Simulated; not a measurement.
InNH3Cl at 5 levels of theory: results, times and hardware

InNH3Cl has 6 atoms, and is taken here with a charge of −1 and with spin multiplicity 2. A run at the MP2/def2-TZVP level (136 basis functions) took 5.1 s, on 1 thread of an Arm Neoverse V1. Every run below took under a minute.

Neighbour distances: In–Cl 2.56 Å, In–N 2.19 Å, In–H 1.83 Å, N–H 1.03 Å. Single points, computed with an electronic-structure code. Settings: def2-TZVP (136 functions); unrestricted; core potential. Hardware for each run: 1 thread of an Arm Neoverse V1.

Method   Energy (hartree)  Correlation energy (hartree)  Wall time  Notes
PBE      −706.75657        –                             5.7 s
HF       −705.01273        –                             3.9 s
B3LYP    −707.10188        –                             7.5 s
ωB97M-V  −706.90822        –                             28 s
MP2      −705.70062        −0.68788                      5.1 s      10 frozen orbitals

No ratio to PBE is drawn for B3LYP, ωB97M-V or MP2, because of searches for a lower state.

The MP2 run was launched with:
    dft run job.yaml --threads 1 --pin off --max-ram 3480MiB --events-out events.jsonl --progress --plain --runs-dir runs

Times are wall-clock times, each measured once on a host shared with other jobs, which makes it rough. The times of the program are those of a development build of December 2026. Unless noted, its times include a search for a lower state from other starts. Results belong to these settings; their convergence is not shown here.
